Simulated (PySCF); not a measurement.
# C6H5NO2 at 2 levels of theory: results, times and hardware

C6H5NO2 (SMILES C=Nc1coccc1=O) has 14 atoms, and is taken here as neutral and with spin multiplicity 1. A TDDFT calculation at the PBE0/def2-SVPD level (226 basis functions) took 35 s in PySCF, on 1 thread of an Arm Neoverse V1. Every run below took under a minute.

Neighbour distances: C–O 1.22 to 1.34 Å, C–N 1.26 to 1.37 Å, C–C 1.35 to 1.49 Å, C–H 1.08 to 1.09 Å. TDDFT calculations with polarisability, run with PySCF 2.14.0 (with in-house routines). Settings: density fitting. Each one ran with 1 thread of an Arm Neoverse V1.

| Method | Basis | Lowest singlet excitation (eV) | HOMO–LUMO gap (eV) | Wall time | Notes |
| --- | --- | --- | --- | --- | --- |
| HCTH407 | cc-pVDZ (151 functions) | 3.26 | 3.08 | 31 s | 3 singlets |
| PBE0 | def2-SVPD (226 functions) | 3.83 | 5.20 | 35 s | 6 singlets and 2 triplets |

No ratio is drawn from the two times, since the runs differ in settings.

Times are wall-clock times, each measured once on a shared host, where other jobs can slow it. Results belong to these settings; their convergence is not shown here.
